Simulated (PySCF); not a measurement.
# C2H4GeO2: results and run times by method

C2H4GeO2 (SMILES O=[CH][GeH2][CH]=O) has 9 atoms, and is taken here as neutral and with spin multiplicity 1. A run at the MP2/def2-TZVP level (196 basis functions) needed 5.9 min in PySCF, on 1 thread of an Intel Xeon at 2.7 GHz. Every run below took under ten minutes.

Neighbour distances: Ge–C 2.01 Å, C–O 1.19 Å, Ge–H 1.50 to 1.51 Å, C–H 1.11 Å. Single points with forces, run with PySCF 2.14.0. Each run used 1 thread of an Intel Xeon at 2.7 GHz.

| Method | Basis | Energy (hartree) | Correlation energy (hartree) | HOMO–LUMO gap (eV) | Dipole (D) | Wall time | Notes |
| --- | --- | --- | --- | --- | --- | --- | --- |
| SVWN5 | 6-311G** (140 functions) | −2301.09917 | – | 2.41 | 2.81 | 42 s |  |
| TPSS | 6-31G* (96 functions) | −2305.72354 | – | 2.83 | 2.71 | 67 s |  |
| HF | def2-SVP (108 functions) | −2302.65174 | – | 12.59 | 3.51 | 16 s |  |
| B3LYP | 6-31G* (96 functions) | −2305.75750 | – | 4.60 | 2.85 | 48 s |  |
| PBE0 | def2-SVP (108 functions) | −2305.05415 | – | 4.99 | 2.83 | 48 s |  |
| MP2 | def2-TZVP (196 functions) | −2304.20170 | −1.01100 | – | – | 5.9 min | 13 frozen orbitals |

With matching settings and hardware, B3LYP/6-31G* took about 0.71 times as long as TPSS/6-31G*. A ratio under one can come from fewer iterations or a quieter host. No ratio to TPSS/6-31G* is drawn for PBE0/def2-SVP or MP2/def2-TZVP, since the runs differ in settings.

The MP2/def2-TZVP run was launched with `OMP_NUM_THREADS=1 python job.py`.

Times are wall-clock times, each measured once on a host shared with other jobs, which makes it rough. Results belong to these settings; their convergence is not shown here.
